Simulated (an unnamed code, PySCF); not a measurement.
# CH6SSi at 14 levels of theory: results, times and hardware

CH6SSi (SMILES CS[SiH3]) has 9 atoms, and is taken here as neutral and with spin multiplicity 1. A run at the CCSD(T)/def2-TZVPP level (199 basis functions) took 16 s in the unnamed code, on 4 threads of an Arm Neoverse V2.

Neighbour distances: Si–S 2.12 Å, C–S 1.82 Å, Si–H 1.48 to 1.49 Å, C–H 1.09 Å. Single points, computed with the unnamed code. Each run used 4 threads of an Arm Neoverse V2.

| Method | Basis | Energy (hartree) | Correlation energy (hartree) | HOMO–LUMO gap (eV) | Dipole (D) | Wall time | Notes |
| --- | --- | --- | --- | --- | --- | --- | --- |
| LDA | def2-TZVPP (199 functions) | −726.50087 | – | 4.90 | – | 0.65 s |  |
| BLYP-D4 | def2-TZVPP (199 functions) | −729.42696 | – | 5.01 | – | 1.0 s |  |
| B97M-V | def2-TZVPP (199 functions) | −729.27719 | – | 5.59 | – | 4.4 s |  |
| r²SCAN-D4 | def2-TZVPP (199 functions) | −729.37120 | – | 5.65 | 1.46 | 2.2 s | also forces |
| HSE06-D4 | def2-TZVPP (199 functions) | −729.12522 | – | 6.34 | – | 1.4 s |  |
| PBE0-D4 | def2-TZVPP (199 functions) | −729.14263 | – | 7.11 | – | 1.2 s |  |
| r²SCANh-D4 | def2-TZVPP (199 functions) | −729.36706 | – | 6.40 | – | 2.2 s |  |
| PBE-QIDH | def2-TZVPP (199 functions) | −728.96247 | – | – | – | 2.1 s | 11 frozen orbitals |
| MP2 | def2-QZVPP (377 functions) | −728.42723 | −0.52336 | – | – | 6.5 s | 11 frozen orbitals |
| RPA@PBE | def2-TZVPP (199 functions) | −728.71890 | −0.87821 | – | – | 1.9 s | 11 frozen orbitals |
| CCSD(T) | def2-TZVPP (199 functions) | −728.43966 | −0.55828 | – | – | 16 s | 11 frozen orbitals |

At the same numerical settings on the same kind of machine, PBE-QIDH/def2-TZVPP took about 2.1 times as long as BLYP-D4/def2-TZVPP, RPA@PBE/def2-TZVPP about 1.9 times and CCSD(T)/def2-TZVPP about 16 times. No ratio to BLYP-D4/def2-TZVPP is drawn for r²SCAN-D4/def2-TZVPP or MP2/def2-QZVPP, since the runs differ in settings.

Neighbour distances: Si–S 2.12 Å, C–S 1.82 Å, Si–H 1.48 to 1.49 Å, C–H 1.09 Å. Single points, computed with PySCF 2.14.0. Settings: def2-TZVPP (199 functions). Each run used 1 thread of an Arm Neoverse V2.

| Method | Energy (hartree) | Correlation energy (hartree) | HOMO–LUMO gap (eV) | Dipole (D) | Notes |
| --- | --- | --- | --- | --- | --- |
| PBE-D4 | −729.06990 | – | 5.04 | 1.38 |  |
| r²SCAN-D4 | −729.37120 | – | 5.65 | 1.46 |  |
| ωB97M-V | −729.37136 | – | 11.01 | 1.38 | density fitting with def2-universal-jkfit |
| B2PLYP | −729.15985 | – | – | – | 11 frozen orbitals |
| MP2 | −728.36785 | −0.48647 | – | – | 11 frozen orbitals |

No ratio to PBE-D4 is drawn for the higher levels, since the runs differ in settings.

The CCSD(T)/def2-TZVPP run was launched with `dft run in.yaml --threads 4 --pin off --events-out ev --progress --plain --max-ram 10444MiB`.

Each time is the wall time of a single run on a host shared with other jobs, which makes it rough. The times of the unnamed code are those of a development build of December 2026. Unless noted, its times include a search for a lower state from other starts. The results hold for the settings shown, and need not be converged.
